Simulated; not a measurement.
# The cost of calculations on C2H5NSSi

C2H5NSSi (SMILES N[SiH]1C=C1S) has 10 atoms, and is taken here as neutral and with spin multiplicity 1. A run at the CCSD(T)/def2-TZVPP level (247 basis functions) needed 1.9 min, on 4 threads of an Arm Neoverse V1. Every run below took under five minutes.

Neighbour distances include: C–S 1.72 Å, Si–N 1.70 Å, Si–C 1.78 to 1.81 Å, C–C 1.35 Å. Single points, computed with an electronic-structure code. Each one ran with 4 threads of an Arm Neoverse V1.

| Method | Basis | Energy (hartree) | Correlation energy (hartree) | HOMO–LUMO gap (eV) | Dipole (D) | Wall time | Notes |
| --- | --- | --- | --- | --- | --- | --- | --- |
| PBE-D4 | def2-TZVPP (247 functions) | −821.22686 | – | 4.56 | 2.12 | 2.9 s | also forces |
| r²SCAN-D4 | def2-TZVPP (247 functions) | −821.57993 | – | 5.02 | 2.19 | 5.0 s | also forces |
| B3LYP-D4 | def2-TZVPP (247 functions) | −821.76079 | – | 6.26 | 2.16 | 4.7 s | also forces |
| PBE0-D4 | def2-TZVPP (247 functions) | −821.29530 | – | 6.70 | – | 3.2 s |  |
| ωB97X-V | def2-TZVPP (247 functions) | −821.55811 | – | 11.09 | – | 8.0 s |  |
| B2PLYP | def2-TZVPP (247 functions) | −821.34530 | – | – | – | 5.5 s | 13 frozen orbitals |
| MP2 | def2-QZVPP (461 functions) | −820.51044 | −0.87569 | – | – | 19 s | 13 frozen orbitals |
| CCSD(T) | def2-TZVPP (247 functions) | −820.50560 | −0.89753 | – | – | 1.9 min | 13 frozen orbitals |

On like hardware and at like settings, r²SCAN-D4/def2-TZVPP took about 1.7 times as long as PBE-D4/def2-TZVPP, and B3LYP-D4/def2-TZVPP about 1.6 times. No ratio to PBE-D4/def2-TZVPP is drawn for the other higher levels, since the runs differ in settings.

The CCSD(T)/def2-TZVPP run was launched with `dft run in.yaml --threads 4 --pin off --events-out ev --progress --plain --max-ram 10444MiB`.

Times are wall-clock times, each measured once on a shared host, where other jobs can slow it. The program was a development build of December 2026, and later builds may differ in speed. Unless noted, its times include a search for a lower state from other starts. The results hold for the settings shown, and need not be converged.
